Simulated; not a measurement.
# What PBEsol and HSE06 cost for GeSi46C48

The system is a supercell of composition GeSi46C48. A run at the HSE06 level (95 atoms, 1×1×1 shifted k mesh) took 36 s, on one NVIDIA H100 GPU and 4 threads of an AMD EPYC 7R13 (Zen 3). Every run below took under a minute.

Cell: 95 atoms, edges of 9.234, 10.663 and 10.076 Å, angles of 90°, 10.44 Å³ per atom. Single point with forces, populations, fields on a grid and analysis of states, run with an electronic-structure code. Settings: plane waves to 420 eV with PAW; a 1×1×1 shifted k mesh; no spin polarisation; symmetry off. HSE06 took 36 s on one NVIDIA H100 GPU and 4 threads of an AMD EPYC 7R13 (Zen 3). Result: largest force 0.268 eV/Å.

At one k point in this cell, the results of HSE06 may be off.

Starting cell: 95 atoms, edges of 9.234, 10.663 and 10.076 Å, angles of 90°, 10.44 Å³ per atom. Its atoms' positions may differ from those above. Relaxation of the atoms, run with an electronic-structure code. Further output: populations and fields on a grid. Settings: plane waves to 420 eV with PAW; a 1×1×1 shifted k mesh; no spin polarisation; symmetry off. PBEsol took 16 s on one NVIDIA H100 GPU and 4 threads of an AMD EPYC 7R13 (Zen 3). Result: gap 0.08 eV.

The HSE06 run was launched with `dft run in.yaml --threads 4 --pin off --max-ram 42750MiB --runs-dir r --events-out ev --progress --plain --backend cuda --devices 0, --max-vram 37GiB`.

Times are wall-clock times, each measured once on a shared host, where other jobs can slow it. Other jobs may have used the GPU too. The times of the program are those of a development build of December 2026. Gaps lie between the cell's highest filled and lowest empty level on the k mesh. The results hold for the settings shown, and need not be converged.
